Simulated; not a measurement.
AlBSiH5F: results and run times by method

AlBSiH5F (SMILES [F][Al+][BH2-][SiH3]) has 9 atoms, and is taken here as neutral and with spin multiplicity 3, which need not be its ground state. A run at the PBE0/def2-TZVPD level (208 basis functions) took 14 s, on 1 thread of an Intel Xeon 6975P-C (Granite Rapids).

Neighbour distances include: Al–F 1.65 Å, B–Si 2.03 Å, Al–B 2.10 Å, Si–H 1.49 to 1.50 Å. Single point, computed with an electronic-structure code. Settings: def2-TZVPD (208 functions); unrestricted. PBE0 took 14 s on 1 thread of an Intel Xeon 6975P-C (Granite Rapids). Result: energy −659.23039 hartree.

Another geometry was used too. Neighbour distances include: Al–F 1.66 Å, B–Si 1.98 Å, Al–B 2.03 Å, Si–H 1.48 to 1.49 Å. Single point, computed with an electronic-structure code. Settings: def2-SVP (89 functions); unrestricted; no search from other starts. r²SCAN-D4 took 2.7 s on 1 thread of an Intel Xeon 6975P-C (Granite Rapids). Result: energy −659.13252 hartree.

The PBE0/def2-TZVPD run was launched with:
    dft run input.yaml --threads 1 --pin off --max-ram 2610MiB --events-out events.jsonl --progress --plain --runs-dir runs

Times are wall-clock times, each measured once on a shared host, where other jobs can slow it. The times of the program are those of a development build of December 2026. Unless noted, its times include a search for a lower state from other starts. Results belong to these settings; their convergence is not shown here.
